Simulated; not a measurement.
# How long does PBE0 take for GaAlNH5?

GaAlNH5 (SMILES [AlH2][NH][GaH2]) has 8 atoms, and is taken here as neutral and with spin multiplicity 3, which need not be its ground state. A run at the PBE0/def2-TZVPD level (179 basis functions) needed 14 s, on 2 threads of an Intel Xeon 6975P-C (Granite Rapids).

Neighbour distances include: Ga–N 1.85 Å, Al–N 1.80 Å, Ga–H 1.57 Å, Al–H 1.58 Å. Single point, computed with an electronic-structure code. Settings: def2-TZVPD (179 functions); unrestricted. PBE0 took 14 s on 2 threads of an Intel Xeon 6975P-C (Granite Rapids). Result: energy −2224.47507 hartree.

Another geometry was used too. Neighbour distances include: Ga–N 1.86 Å, Al–N 1.80 Å, Ga–H 1.56 to 1.57 Å, Al–H 1.54 Å. Single point, run with an electronic-structure code. Settings: def2-SVP (89 functions); unrestricted; no search from other starts. r²SCAN-D4 took 1.8 s on 2 threads of an Intel Xeon 6975P-C (Granite Rapids). Result: energy −2224.45520 hartree.

The PBE0/def2-TZVPD run was launched with `dft run input.yaml --threads 2 --pin off --max-ram 4350MiB --events-out events.jsonl --progress --plain --runs-dir runs`.

Each time is the wall time of a single run on a shared host, where other jobs can slow it. The times of the program are those of a development build of December 2026. Unless noted, its times include a search for a lower state from other starts. Results belong to these settings; their convergence is not shown here.
